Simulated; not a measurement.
# How long does PBE-QIDH take for BGePH6?

BGePH6 (SMILES [BH2][GeH2][PH2]) has 9 atoms, and is taken here as neutral and with spin multiplicity 3, which need not be its ground state. A run at the PBE-QIDH/cc-pVTZ-DK level (191 basis functions) finished in 22 s, on 2 threads of an Intel Xeon Platinum 8223CL. Every run below took under a minute.

Neighbour distances include: Ge–P 2.35 Å, B–Ge 2.05 Å, Ge–H 1.54 Å, P–H 1.42 Å. Single points, computed with an electronic-structure code. Settings: unrestricted. Each run used 2 threads of an Intel Xeon Platinum 8223CL.

| Method | Basis | Energy (hartree) | Wall time | Notes |
| --- | --- | --- | --- | --- |
| ωB97X | def2-SVPD (130 functions) | −2446.29232 | 15 s |  |
| PBE-QIDH | cc-pVTZ-DK (191 functions) | −2468.38757 | 22 s | 15 frozen orbitals; density fitting; also forces |

No cost ratio is given, since the runs differ in settings.

The PBE-QIDH/cc-pVTZ-DK run was launched with `dft run in.yaml --threads 2 --pin off --events-out ev --progress --plain --max-ram 4352MiB`.

Each time is the wall time of a single run on a shared host, where other jobs can slow it. The times of the program are those of a development build of December 2026. Unless noted, its times include a search for a lower state from other starts. The results hold for the settings shown, and need not be converged.
